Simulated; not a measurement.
# Timings for C2H8OSi: PBE, CCSD(T) and more

C2H8OSi has 12 atoms, and is taken here as neutral and with spin multiplicity 1. A run at the CCSD(T)/def2-TZVPP level (247 basis functions) took 1.9 min, on 4 threads of an Arm Neoverse V1. Every run below took under five minutes.

Neighbour distances: Si–O 1.57 Å, Si–C 1.85 to 2.13 Å, Si–H 1.49 to 1.65 Å, C–H 1.09 to 1.33 Å. The geometry comes from a search for a transition state. Single points, run with an electronic-structure code. Hardware for each run: 4 threads of an Arm Neoverse V1.

| Method | Basis | Energy (hartree) | Correlation energy (hartree) | HOMO–LUMO gap (eV) | Wall time | Notes |
| --- | --- | --- | --- | --- | --- | --- |
| BLYP-D4 | def2-TZVPP (247 functions) | −445.73658 | – | – | 1.9 s |  |
| PBE-D4 | def2-TZVPP (247 functions) | −445.44936 | – | – | 1.9 s |  |
| B97M-V | def2-TZVPP (247 functions) | −445.69168 | – | – | 8.5 s |  |
| r²SCAN-D4 | def2-TZVPP (247 functions) | −445.67754 | – | – | 3.9 s |  |
| HF | STO-3G (32 functions) | −438.70453 | – | – | 0.10 s |  |
| B3LYP-D4 | def2-TZVPP (247 functions) | −445.82812 | – | – | 2.5 s |  |
| PBE0-D4 | def2-TZVPP (247 functions) | −445.48771 | – | 7.24 | 2.6 s |  |
| ωB97M-V | def2-TZVPP (247 functions) | −445.68371 | – | – | 8.0 s |  |
| B2PLYP | def2-TZVPP (247 functions) | −445.53548 | – | – | 4.6 s | 8 frozen orbitals |
| MP2 | def2-QZVPP (481 functions) | −445.03237 | −0.80739 | – | 26 s | 8 frozen orbitals |
| RPA@PBE | def2-TZVPP (247 functions) | −445.41023 | −1.25467 | – | 5.5 s | 8 frozen orbitals |
| CCSD(T) | def2-TZVPP (247 functions) | −445.02991 | −0.82232 | – | 1.9 min | 8 frozen orbitals |

With matching settings and hardware, B2PLYP/def2-TZVPP took about 2.4 times as long as PBE-D4/def2-TZVPP, RPA@PBE/def2-TZVPP about 2.9 times and CCSD(T)/def2-TZVPP about 61 times. No ratio to PBE-D4/def2-TZVPP is drawn for MP2/def2-QZVPP, since the runs differ in settings.

The CCSD(T)/def2-TZVPP run was launched with `dft run in.yaml --threads 4 --pin off --events-out ev --progress --plain --max-ram 9574MiB`.

Each time is the wall time of a single run on a shared host, where other jobs can slow it. The program was a development build of December 2026, and later builds may differ in speed. Unless noted, its times include a search for a lower state from other starts. Results belong to these settings; their convergence is not shown here.
